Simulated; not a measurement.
# The cost of calculations on InSn9

InSn9 has 10 atoms, and is taken here with a charge of +1 and with spin multiplicity 1. A run at the PBE0-D4/def2-SVP level (260 basis functions) took 21 s, on 4 threads of an Arm Neoverse V2, building on an earlier run.

Neighbour distances: Sn–Sn 2.84 to 3.35 Å, In–Sn 3.03 to 3.14 Å. Single points, run with an electronic-structure code. Settings: def2-SVP (260 functions); no search from other starts; core potential; started from an earlier run. Each one ran with 4 threads of an Arm Neoverse V2.

| Method | Energy (hartree) | HOMO–LUMO gap (eV) | Wall time | Notes |
| --- | --- | --- | --- | --- |
| PBE-D4 | −2119.11097 | 1.06 | 12 s | also forces |
| r²SCAN-D4 | −2119.84341 | 1.17 | 25 s |  |
| PBE0-D4 | −2119.14377 | 2.09 | 21 s |  |

No ratio to PBE-D4 is drawn for r²SCAN-D4 or PBE0-D4, since the runs differ in settings.

The PBE0-D4 run was launched with `dft run in.yaml --threads 4 --pin off --events-out ev --progress --plain --max-ram 6963MiB`.

Each time is the wall time of a single run on a host shared with other jobs, which makes it rough. The times of the program are those of a development build of December 2026. The results hold for the settings shown, and need not be converged.
